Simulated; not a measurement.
# What PBE and CCSD(T) cost for Pd2Se3

Pd2Se3 has 5 atoms, and is taken here as neutral and with spin multiplicity 1. A run at the CCSD(T)/def2-SVP level (158 basis functions) took 6.0 min, on 4 threads of an Arm Neoverse N1, building on an earlier run. Every run below took under ten minutes.

Neighbour distances: Pd–Pd 2.74 Å, Pd–Se 2.39 to 2.57 Å, Se–Se 2.56 Å. Single points, computed with an electronic-structure code. Settings: no search from other starts. Hardware for each run: 4 threads of an Arm Neoverse N1.

| Method | Basis | Energy (hartree) | Correlation energy (hartree) | HOMO–LUMO gap (eV) | Dipole (D) | Wall time | Notes |
| --- | --- | --- | --- | --- | --- | --- | --- |
| LDA | def2-TZVP (224 functions) | −7449.97619 | – | 0.35 | – | 4.5 s | core potential; started from an earlier run |
| PBE-D4 | def2-TZVP (224 functions) | −7459.61253 | – | 0.37 | 0.33 | 10 s | core potential; started from an earlier run; also forces |
| r²SCAN-D4 | def2-TZVP (224 functions) | −7460.67858 | – | 0.47 | – | 17 s | core potential; started from an earlier run |
| HF | STO-3G (108 functions) | −16899.37980 | – | 6.78 | – | 5.5 s |  |
| LC-ωPBE | def2-TZVP (224 functions) | −7459.59670 | – | 6.18 | – | 18 s | core potential; started from an earlier run |
| PBE0-D4 | def2-TZVP (224 functions) | −7459.74139 | – | 2.02 | – | 24 s | core potential; started from an earlier run |
| r²SCANh-D4 | def2-TZVP (224 functions) | −7460.61858 | – | 1.12 | – | 25 s | core potential; started from an earlier run |
| MP2 | def2-TZVP (224 functions) | −7455.56232 | −1.94081 | – | – | 60 s | 27 frozen orbitals; core potential; started from an earlier run |
| CCSD(T) | def2-SVP (158 functions) | −7454.19890 | −1.53843 | – | – | 6.0 min | 27 frozen orbitals; core potential; started from an earlier run |

No ratio to PBE-D4/def2-TZVP is drawn for the higher levels, since the runs differ in settings.

The CCSD(T)/def2-SVP run was launched with `dft run in.yaml --threads 4 --pin off --events-out ev --progress --plain --max-ram 4787MiB`.

Each time is the wall time of a single run on a shared host, where other jobs can slow it. The program was a development build of December 2026, and later builds may differ in speed. Results belong to these settings; their convergence is not shown here.
